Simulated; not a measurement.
The cost of calculations on Cu2O2

Cu2O2 has 4 atoms, and is taken here with a charge of +1 and with spin multiplicity 4, which need not be its ground state. A run at the CCSD(T)/def2-TZVP level (152 basis functions) needed 25 s, on 4 threads of an Intel Xeon Platinum 8488C (Sapphire Rapids), building on an earlier run.

Neighbour distances: Cu–Cu 2.75 Å, Cu–O 1.86 Å. Single points, computed with an electronic-structure code. Settings: def2-TZVP (152 functions); unrestricted; no search from other starts; started from an earlier run. Each run used 4 threads of an Intel Xeon Platinum 8488C (Sapphire Rapids).

Method        Energy (hartree)  Correlation energy (hartree)  Wall time  Notes
PBE-D4        −3430.55312       –                             2.2 s
revPBE-D4     −3430.95321       –                             2.2 s
B97M-V        −3430.44801       –                             18 s
r²SCAN-D4     −3431.09053       –                             9.0 s
HF            −3427.34721       –                             3.9 s
CAM-B3LYP-D4  −3431.31154       –                             8.0 s
PBE0-D4       −3430.50952       –                             6.5 s
r²SCAN0-D4    −3430.93602       –                             7.0 s
RPA@PBE       −3428.89763       −1.81044                      3.8 s      20 frozen orbitals
CCSD(T)       −3428.49983       −1.15262                      25 s       20 frozen orbitals

No ratio to PBE-D4 is drawn for the higher levels, because of different settings or a start from an earlier run. The T1 diagnostic reaches 0.083, so coupled cluster is less dependable here than usual.

The CCSD(T) run was launched with:
    dft run in.yaml --threads 4 --pin off --events-out ev --progress --plain --max-ram 3916MiB

Times are wall-clock times, each measured once on a shared host, where other jobs can slow it. The times of the program are those of a development build of December 2026. The results hold for the settings shown, and need not be converged.
